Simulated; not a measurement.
# How long does PBE0 take for C12H28Al2Cl2?

C12H28Al2Cl2 has 44 atoms, and is taken here with a charge of +1 and with spin multiplicity 2. A run at the PBE0-D4/def2-TZVP level (688 basis functions) finished in 6.0 s, on one NVIDIA H100 GPU and 2 threads of an AMD EPYC 7R13 (Zen 3).

Neighbour distances: Al–Cl 2.34 Å, Al–C 1.97 Å, C–C 1.53 to 1.54 Å, C–H 1.10 to 1.11 Å. Single points, run with an electronic-structure code. Settings: def2-TZVP (688 functions); unrestricted; no search from other starts; density fitting. Each one ran with one NVIDIA H100 GPU and 2 threads of an AMD EPYC 7R13 (Zen 3).
- PBE-D4 (started from an earlier run): 5.5 s; energy −1878.23776 hartree
- PBE0-D4: 6.0 s; energy −1878.43067 hartree
- ωB97M-V (started from an earlier run): 16 s; energy −1879.13818 hartree

No ratio to PBE-D4 is drawn for PBE0-D4 or ωB97M-V, because of different settings or a start from an earlier run.

The starting geometry is the same as above. Geometry optimisation, computed with an electronic-structure code. Settings: def2-SVP (380 functions); unrestricted; no search from other starts. r²SCAN-D4 took 54 s on one NVIDIA H100 GPU and 2 threads of an AMD EPYC 7R13 (Zen 3). Result: energy −1878.14579 hartree.

The PBE0-D4/def2-TZVP run was launched with `dft run in.yaml --threads 2 --pin off --events-out ev --progress --plain --max-ram 32768MiB --backend cuda --devices 0, --max-vram 18GiB`.

Each time is the wall time of a single run on a shared host, where other jobs can slow it. Other jobs may have used the GPU too. The program was a development build of December 2026, and later builds may differ in speed. The results hold for the settings shown, and need not be converged.
